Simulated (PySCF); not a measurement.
How long does PBE0 take for Si3Cl6?

Si3Cl6 has 9 atoms, and is taken here as neutral and with spin multiplicity 1. An NMR calculation at the PBE0/pcSseg-1 level (216 basis functions) needed 2.3 min in PySCF, on 1 thread of an Intel Xeon at 2.5 GHz. Every run below took under five minutes.

Neighbour distances: Si–Cl 2.06 Å, Si–Si 2.36 Å. NMR calculations, run with PySCF 2.14.0 (with in-house routines). Settings: pcSseg-1 (216 functions); density fitting. Each run used 1 thread of an Intel Xeon at 2.5 GHz.

Method   HOMO–LUMO gap (eV)  Wall time  Notes
PBE0     4.85                2.3 min    also field gradients, a triplet excitation and fields on a grid
ωB97X-D  8.26                2.2 min

No ratio is drawn from the two times, since the runs differ in settings.

Each time is the wall time of a single run on a host shared with other jobs, which makes it rough. Results belong to these settings; their convergence is not shown here.
